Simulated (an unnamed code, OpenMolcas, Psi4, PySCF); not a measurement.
# How long does CCSD(T) take for PbTe?

PbTe (SMILES [Te][Pb]) has 2 atoms, and is taken here as neutral and with spin multiplicity 3, which need not be its ground state. A run at the CCSD(T)/def2-TZVPP level (100 basis functions) needed 98 s in the unnamed code, on 1 thread of an Arm Neoverse V1.

Neighbour distances: Pb–Te 2.59 Å. Single points, run with the unnamed code. Settings: def2-TZVPP (100 functions); unrestricted; core potential. Each one ran with 1 thread of an Arm Neoverse V1.

| Method | Energy (hartree) | Correlation energy (hartree) | Wall time | Notes |
| --- | --- | --- | --- | --- |
| BLYP | −460.81461 | – | 64 s |  |
| PBE | −460.91292 | – | 62 s |  |
| r²SCAN | −461.08543 | – | 2.6 min |  |
| HF | −458.86062 | – | 25 s |  |
| B3LYP | −461.04630 | – | 82 s |  |
| HSE06 | −460.89972 | – | 90 s |  |
| PBE0 | −460.90177 | – | 52 s |  |
| B2PLYP | −460.48588 | – | 65 s | 8 frozen orbitals |
| MP2 | −459.66670 | −0.80608 | 34 s | 8 frozen orbitals |
| RPA@PBE | −459.84684 | −1.01633 | 85 s | 8 frozen orbitals |
| CCSD(T) | −459.63708 | −0.77646 | 98 s | 8 frozen orbitals |

No ratio to PBE is drawn for the higher levels, because of different settings or searches for a lower state. MP2 gives 104 % of the correlation energy of CCSD(T).

The geometry is the same as above. Single points, computed with Psi4 1.11. Settings: def2-TZVPP (100 functions); unrestricted; core potential.

| Method | Energy (hartree) | Correlation energy (hartree) | Dipole (D) | Notes |
| --- | --- | --- | --- | --- |
| PBE | −460.91292 | – | 0.61 | also forces |
| TPSS | −460.72902 | – | 0.73 | also forces |
| HF | −458.83373 | – | 2.95 | also forces |
| ωB97M-V | −460.76766 | – | 2.38 |  |
| DSD-PBEP86 | −460.18073 | – | – | 8 frozen orbitals; density fitting for correlation |
| MP2 | −459.64948 | −0.81575 | – | 8 frozen orbitals |
| MP3 | −459.58319 | −0.74946 | – | 8 frozen orbitals |
| CCSD | −459.59918 | −0.76545 | – | 8 frozen orbitals |

No ratio to PBE is drawn for the higher levels, because of different hardware or settings or possibly different loads on the hosts. MP2 gives 107 % of the correlation energy of CCSD.

The geometry is the same as above. Single points, run with PySCF 2.14.0. Settings: def2-TZVPP (100 functions); unrestricted; core potential.

| Method | Energy (hartree) | Dipole (D) | Notes |
| --- | --- | --- | --- |
| PBE | −460.91292 | 0.61 |  |
| r²SCAN | −461.08540 | 0.70 |  |
| B3LYP | −461.04630 | 0.75 |  |
| B2PLYP | −460.46793 | – | 8 frozen orbitals |

The geometry is the same as above. Single points, computed with OpenMolcas 26.06. Settings: def2-TZVPP (100 functions); unrestricted; core potential. Each run used 1 thread of an Arm Neoverse V1.

| Method | Energy (hartree) | Dipole (D) |
| --- | --- | --- |
| PBE | −460.91293 | 0.61 |
| r²SCAN | −461.08530 | 0.70 |
| HF | −458.86062 | 1.21 |
| B3LYP | −461.04630 | 0.75 |

The CCSD(T) run was launched with `dft run input.yaml --threads 1 --pin off --max-ram 3480MiB --events-out events.jsonl --progress --plain --runs-dir runs`.

Times are wall-clock times, each measured once on a shared host, where other jobs can slow it. The times of the unnamed code are those of a development build of December 2026. Unless noted, its times include a search for a lower state from other starts. The results hold for the settings shown, and need not be converged.
